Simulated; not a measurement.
C3H5BrN2Si: results and run times by method

C3H5BrN2Si (SMILES [SiH3]c1ncc(Br)[nH]1) has 12 atoms, and is taken here as neutral and with spin multiplicity 1. A run at the r²SCAN-D4/def2-SVP level (145 basis functions) needed 16 s, on 2 threads of an AMD EPYC (Zen 3).

Neighbour distances include: C–Br 1.87 Å, Si–C 1.88 Å, C–N 1.31 to 1.36 Å, C–C 1.37 Å. Single points, computed with an electronic-structure code. Each run used 2 threads of an AMD EPYC (Zen 3).

Method     Basis                     Energy (hartree)  HOMO–LUMO gap (eV)  Wall time  Notes
r²SCAN-D4  def2-SVP (145 functions)  −3089.73796       4.97                16 s       no search from other starts
HF         STO-3G (57 functions)     −3052.86795       –                   3.3 s

No cost ratio is given, since the runs differ in settings.

The r²SCAN-D4/def2-SVP run was launched with:
    dft run input.yaml --threads 2 --pin off --max-ram 5220MiB --events-out events.jsonl --progress --plain --runs-dir runs

Each time is the wall time of a single run on a host shared with other jobs, which makes it rough. The program was a development build of December 2026, and later builds may differ in speed. Unless noted, its times include a search for a lower state from other starts. The results hold for the settings shown, and need not be converged.
